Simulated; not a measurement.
The cost of calculations on Cd2ZnO3

The system is a crystal of composition Cd2ZnO3. A run at the r²SCAN level (6 atoms, 10×10×10 k mesh) took 18 s, on 2 threads of an Arm Neoverse V2. Every run below took under a minute.

Cell: 6 atoms, space group I4/mmm, edges of 7.164 Å, angles of 153.7°, 153.7° and 37.6°, 12.04 Å³ per atom. Single points with forces and stress, run with an electronic-structure code. Settings: a 10×10×10 k mesh; no spin polarisation. Hardware for each run: 2 threads of an Arm Neoverse V2.

Method  Basis        Gap (eV)  Pressure (GPa)  Largest force (eV/Å)  Wall time  Notes
PBE     PAW, 420 eV  none      5.9             0.063                 8.1 s      also bands on a path
r²SCAN  PAW, 500 eV  0.28      0.0             0.000                 18 s

No ratio is drawn from the two times, since the runs differ in settings.

The r²SCAN run was launched with:
    dft run input.yaml --threads 2 --pin off --max-ram 3686MiB --backend cpu --events-out ev --progress --plain --runs-dir out

Each time is the wall time of a single run on a host shared with other jobs, which makes it rough. The times of the program are those of a development build of December 2026. Gaps are read on the k mesh, which can miss the band edges. Results belong to these settings; their convergence is not shown here.
